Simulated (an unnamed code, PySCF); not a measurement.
# How long does CCSD(T) take for C6H7FS?

C6H7FS (SMILES Cc1ccc(CF)s1) has 15 atoms, and is taken here as neutral and with spin multiplicity 1. A run at the CCSD(T)/def2-SVP level (151 basis functions) needed 44 s in the unnamed code, on 4 threads of an Arm Neoverse V1.

Neighbour distances: C–S 1.73 to 1.74 Å, C–F 1.38 Å, C–C 1.36 to 1.49 Å, C–H 1.08 to 1.10 Å. NMR calculations, run with PySCF 2.14.0 (with in-house routines). Settings: density fitting. Each one ran with 1 thread of an Arm Neoverse V1.

| Method | Basis | Mean C shielding (ppm) | Mean H shielding (ppm) | HOMO–LUMO gap (eV) |
| --- | --- | --- | --- | --- |
| BLYP | ANO-RCC-VDZP (151 functions) | 76.8 | 27.11 | 4.12 |
| PBE0 | pcSseg-1 (178 functions) | 75.8 | 26.97 | 6.06 |

Another geometry was used too. Neighbour distances: C–S 1.74 to 1.75 Å, C–F 1.38 Å, C–C 1.37 to 1.50 Å, C–H 1.09 to 1.11 Å. Single points, run with the unnamed code. Each one ran with 4 threads of an Arm Neoverse V1.

| Method | Basis | Energy (hartree) | Correlation energy (hartree) | Wall time | Notes |
| --- | --- | --- | --- | --- | --- |
| MP2 | def2-TZVPP (357 functions) | −729.76998 | −1.39873 | 12 s | 12 frozen orbitals |
| CCSD(T) | def2-SVP (151 functions) | −729.07215 | −1.21898 | 44 s | 12 frozen orbitals |

No ratio is drawn from the two times, since the runs differ in settings.

Another geometry was used too. Neighbour distances: C–S 1.74 Å, C–F 1.37 Å, C–C 1.36 to 1.49 Å, C–H 1.07 to 1.10 Å. Single point, computed with the unnamed code. Settings: def2-SVP (151 functions); no search from other starts. r²SCAN-D4 took 2.1 s on 4 threads of an Arm Neoverse V1. Result: energy −730.29374 hartree.

The CCSD(T)/def2-SVP run was launched with `dft run input.yaml --threads 4 --pin off --max-ram 7830MiB --events-out events.jsonl --progress --plain --runs-dir runs`.

Each time is the wall time of a single run on a host shared with other jobs, which makes it rough. The times of the unnamed code are those of a development build of December 2026. Unless noted, its times include a search for a lower state from other starts. The results hold for the settings shown, and need not be converged.
